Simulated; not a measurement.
# What PBE and CCSD(T) cost for BiTe2

BiTe2 has 3 atoms, and is taken here as neutral and with spin multiplicity 4, which need not be its ground state. A run at the CCSD(T)/def2-SVP level (78 basis functions) finished in 10 s, on 4 threads of an Arm Neoverse V1, building on an earlier run.

Neighbour distances: Bi–Te 2.86 Å, Te–Te 3.33 Å. Single points, run with an electronic-structure code. Settings: unrestricted; no search from other starts; core potential; started from an earlier run. Hardware for each run: 4 threads of an Arm Neoverse V1.

| Method | Basis | Energy (hartree) | Correlation energy (hartree) | Wall time | Notes |
| --- | --- | --- | --- | --- | --- |
| BLYP-D4 | def2-TZVP (150 functions) | −750.62520 | – | 2.5 s |  |
| PBE-D4 | def2-TZVP (150 functions) | −750.76504 | – | 2.7 s |  |
| B97M-V | def2-TZVP (150 functions) | −750.70237 | – | 11 s |  |
| r²SCAN-D4 | def2-TZVP (150 functions) | −751.05049 | – | 7.0 s |  |
| B3LYP-D4 | def2-TZVP (150 functions) | −750.99458 | – | 4.1 s |  |
| PBE0-D4 | def2-TZVP (150 functions) | −750.76475 | – | 4.5 s |  |
| r²SCANh-D4 | def2-TZVP (150 functions) | −751.00338 | – | 8.0 s |  |
| PBE-QIDH | def2-TZVP (150 functions) | −750.20106 | – | 14 s | 12 frozen orbitals |
| MP2 | def2-TZVP (150 functions) | −748.92107 | −1.29651 | 13 s | 12 frozen orbitals |
| RPA@PBE | def2-TZVP (150 functions) | −749.21781 | −1.64210 | 6.5 s | 12 frozen orbitals |
| CCSD(T) | def2-SVP (78 functions) | −747.94633 | −0.34865 | 10 s | 12 frozen orbitals |

No ratio to PBE-D4/def2-TZVP is drawn for the higher levels, because of different settings or a start from an earlier run.

The CCSD(T)/def2-SVP run was launched with `dft run in.yaml --threads 4 --pin off --events-out ev --progress --plain --max-ram 3916MiB`.

Times are wall-clock times, each measured once on a host shared with other jobs, which makes it rough. The times of the program are those of a development build of December 2026. Results belong to these settings; their convergence is not shown here.
